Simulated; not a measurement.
MgBe32S32: results and run times by method

The system is a supercell of composition MgBe32S32 with a charge of +2 per cell. A run at the HSE06 level (65 atoms, 1×1×1 shifted k mesh) finished in 12 s, on one NVIDIA GB300 GPU and 8 threads of an Arm Neoverse V2.

Cell: 65 atoms, edges of 9.676 Å, angles of 90°, 13.94 Å³ per atom. Single point with forces, populations and analysis of states, run with an electronic-structure code. Settings: plane waves to 420 eV with PAW; a 1×1×1 shifted k mesh; no spin polarisation; symmetry off. HSE06 took 12 s on one NVIDIA GB300 GPU and 8 threads of an Arm Neoverse V2. Result: largest force 0.106 eV/Å.

At one k point in this cell, the results of HSE06 may be off.

Starting cell: 65 atoms, edges of 9.676 Å, angles of 90°, 13.94 Å³ per atom. Its atoms' positions may differ from those above. Relaxation of the atoms, computed with an electronic-structure code. Further output: populations. Settings: plane waves to 420 eV with PAW; a 1×1×1 shifted k mesh; no spin polarisation; symmetry off. PBEsol took 5.5 s on one NVIDIA GB300 GPU and 8 threads of an Arm Neoverse V2. Result: gap 3.66 eV.

The HSE06 run was launched with:
    dft run in.yaml --threads 8 --pin off --max-ram 118750MiB --runs-dir r --events-out ev --progress --plain --backend cuda --devices 0,

Times are wall-clock times, each measured once on a host shared with other jobs, which makes it rough. Other jobs may have used the GPU too. The times of the program are those of a development build of December 2026. Gaps lie between the cell's highest filled and lowest empty level on the k mesh. The results hold for the settings shown, and need not be converged.
